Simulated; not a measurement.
# CH4AlClSi: results and run times by method

CH4AlClSi (SMILES C=[SiH][AlH][Cl]) has 8 atoms, and is taken here as neutral and with spin multiplicity 1. A run at the CCSD(T)/def2-SVP level (88 basis functions) took 6.0 s, on 1 thread of an AMD EPYC (Zen 3). Every run below took under a minute.

Neighbour distances include: Al–Cl 2.11 Å, Al–Si 2.40 Å, Si–C 1.73 Å, Si–H 1.49 Å. Single points, run with an electronic-structure code. Hardware for each run: 1 thread of an AMD EPYC (Zen 3).
- PBE0 (def2-TZVPD, 205 functions; also forces): 12 s; energy −1032.25501 hartree, HOMO–LUMO gap 4.27 eV, dipole 0.99 D
- MP2 (def2-TZVPP, 213 functions; 16 frozen orbitals): 9.0 s; energy −1031.15514 hartree, correlation energy −0.54714 hartree
- CCSD(T) (def2-SVP, 88 functions; 16 frozen orbitals): 6.0 s; energy −1030.70982 hartree, correlation energy −0.49084 hartree

No ratio to PBE0/def2-TZVPD is drawn for MP2/def2-TZVPP or CCSD(T)/def2-SVP, since the runs differ in settings.

Another geometry was used too. Neighbour distances include: Al–Cl 2.03 Å, Al–Si 2.40 Å, Si–C 1.76 Å, Si–H 1.49 Å. Single point, run with an electronic-structure code. Settings: def2-SVP (88 functions); no search from other starts. r²SCAN-D4 took 4.8 s on 1 thread of an AMD EPYC (Zen 3). Result: energy −1032.19366 hartree.

The CCSD(T)/def2-SVP run was launched with `dft run input.yaml --threads 1 --pin off --max-ram 2610MiB --events-out events.jsonl --progress --plain --runs-dir runs`.

Each time is the wall time of a single run on a host shared with other jobs, which makes it rough. The program was a development build of December 2026, and later builds may differ in speed. Unless noted, its times include a search for a lower state from other starts. Results belong to these settings; their convergence is not shown here.
